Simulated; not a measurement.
# C4H7Li: results and run times by method

C4H7Li (SMILES [Li][CH]1CCC1) has 12 atoms, and is taken here as neutral and with spin multiplicity 1. A run at the r²SCAN-D4/def2-SVP level (100 basis functions) finished in 2.0 s, on 2 threads of an Arm Neoverse V2. Every run below took under ten seconds.

Neighbour distances: C–C 1.53 to 1.55 Å, Li–C 1.90 Å, C–H 1.09 to 1.10 Å. Single points, computed with an electronic-structure code. Each one ran with 2 threads of an Arm Neoverse V2.

| Method | Basis | Energy (hartree) | Wall time | Notes |
| --- | --- | --- | --- | --- |
| r²SCAN-D4 | def2-SVP (100 functions) | −163.85069 | 2.0 s | no search from other starts |
| HF | STO-3G (32 functions) | −160.95411 | 0.14 s |  |

No ratio is drawn from the two times, since the runs differ in settings.

The r²SCAN-D4/def2-SVP run was launched with `dft run input.yaml --threads 2 --pin off --max-ram 4350MiB --events-out events.jsonl --progress --plain --runs-dir runs`.

Times are wall-clock times, each measured once on a shared host, where other jobs can slow it. The program was a development build of December 2026, and later builds may differ in speed. Unless noted, its times include a search for a lower state from other starts. The results hold for the settings shown, and need not be converged.
